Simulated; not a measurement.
# The cost of calculations on GeH2ClF3

GeH2ClF3 has 7 atoms, and is taken here as neutral and with spin multiplicity 1. A run at the CCSD(T)/def2-TZVPP level (211 basis functions) finished in 17 s, on 8 threads of an Intel Xeon 6975P-C (Granite Rapids). Every run below took under a minute.

Neighbour distances: Ge–Cl 2.09 Å, Ge–F 1.70 Å, H–H 0.75 Å. No bond of normal length joins GeClF3 and H2, which come within 3.14 Å. The geometry need not be a minimum. Single points, computed with an electronic-structure code. Each run used 8 threads of an Intel Xeon 6975P-C (Granite Rapids).

| Method | Basis | Energy (hartree) | Correlation energy (hartree) | HOMO–LUMO gap (eV) | Wall time | Notes |
| --- | --- | --- | --- | --- | --- | --- |
| LDA | def2-TZVPP (211 functions) | −2831.65201 | – | – | 0.40 s |  |
| PBE-D4 | def2-TZVPP (211 functions) | −2837.43393 | – | – | 0.50 s |  |
| B97M-V | def2-TZVPP (211 functions) | −2837.60548 | – | – | 1.6 s |  |
| r²SCAN-D4 | def2-TZVPP (211 functions) | −2838.06328 | – | – | 0.85 s |  |
| HF | STO-3G (44 functions) | −2801.66409 | – | – | 0.10 s |  |
| B3LYP-D4 | def2-TZVPP (211 functions) | −2838.28799 | – | – | 0.75 s |  |
| PBE0-D4 | def2-TZVPP (211 functions) | −2837.52157 | – | 8.88 | 0.90 s |  |
| ωB97M-V | def2-TZVPP (211 functions) | −2838.00780 | – | – | 1.9 s |  |
| PBE-QIDH | def2-TZVPP (211 functions) | −2837.08190 | – | – | 1.4 s | 17 frozen orbitals |
| MP2 | def2-QZVPP (390 functions) | −2836.27097 | −1.56371 | – | 4.2 s | 17 frozen orbitals |
| RPA@PBE | def2-TZVPP (211 functions) | −2836.38375 | −1.83418 | – | 1.2 s | 17 frozen orbitals |
| CCSD(T) | def2-TZVPP (211 functions) | −2835.89828 | −1.26156 | – | 17 s | 17 frozen orbitals |

At the same numerical settings on the same kind of machine, PBE-QIDH/def2-TZVPP took about 0.82 times as long as B97M-V/def2-TZVPP, RPA@PBE/def2-TZVPP about 0.73 times and CCSD(T)/def2-TZVPP about 10 times. A ratio under one can come from fewer iterations or a quieter host. No ratio to B97M-V/def2-TZVPP is drawn for B3LYP-D4/def2-TZVPP, PBE0-D4/def2-TZVPP or MP2/def2-QZVPP, because of different settings or a very short run.

The CCSD(T)/def2-TZVPP run was launched with `dft run in.yaml --threads 8 --pin off --events-out ev --progress --plain --max-ram 19148MiB`.

Times are wall-clock times, each measured once on a shared host, where other jobs can slow it. The program was a development build of December 2026, and later builds may differ in speed. Unless noted, its times include a search for a lower state from other starts. Results belong to these settings; their convergence is not shown here.
